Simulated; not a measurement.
# CH3SSe: results and run times by method

CH3SSe (SMILES CS[Se-]) has 6 atoms, and is taken here with a charge of −1 and with spin multiplicity 1. A run at the CCSD(T)/def2-TZVPPD level (196 basis functions) took 94 s, on 2 threads of an Arm Neoverse V1. Every run below took under five minutes.

Neighbour distances: Se–S 2.21 Å, C–S 1.80 Å, C–H 1.09 to 1.10 Å. Single points, run with an electronic-structure code. Settings: def2-TZVPPD (196 functions). Each run used 2 threads of an Arm Neoverse V1.

| Method | Energy (hartree) | Correlation energy (hartree) | HOMO–LUMO gap (eV) | Wall time | Notes |
| --- | --- | --- | --- | --- | --- |
| PBE-D4 | −2839.16996 | – | – | 2.4 s |  |
| r²SCAN-D4 | −2839.68643 | – | – | 6.0 s |  |
| B3LYP-D4 | −2839.81731 | – | – | 4.7 s |  |
| PBE0-D4 | −2839.28221 | – | 3.35 | 3.7 s |  |
| ωB97M-V | −2839.56881 | – | – | 14 s |  |
| CCSD(T) | −2837.75375 | −0.69404 | – | 94 s | 15 frozen orbitals |

On like hardware and at like settings, r²SCAN-D4 took about 2.5 times as long as PBE-D4, ωB97M-V about 5.8 times and CCSD(T) about 39 times.

The CCSD(T) run was launched with `dft run in.yaml --threads 2 --pin off --events-out ev --progress --plain --max-ram 4352MiB`.

Times are wall-clock times, each measured once on a shared host, where other jobs can slow it. The times of the program are those of a development build of December 2026. Unless noted, its times include a search for a lower state from other starts. Results belong to these settings; their convergence is not shown here.
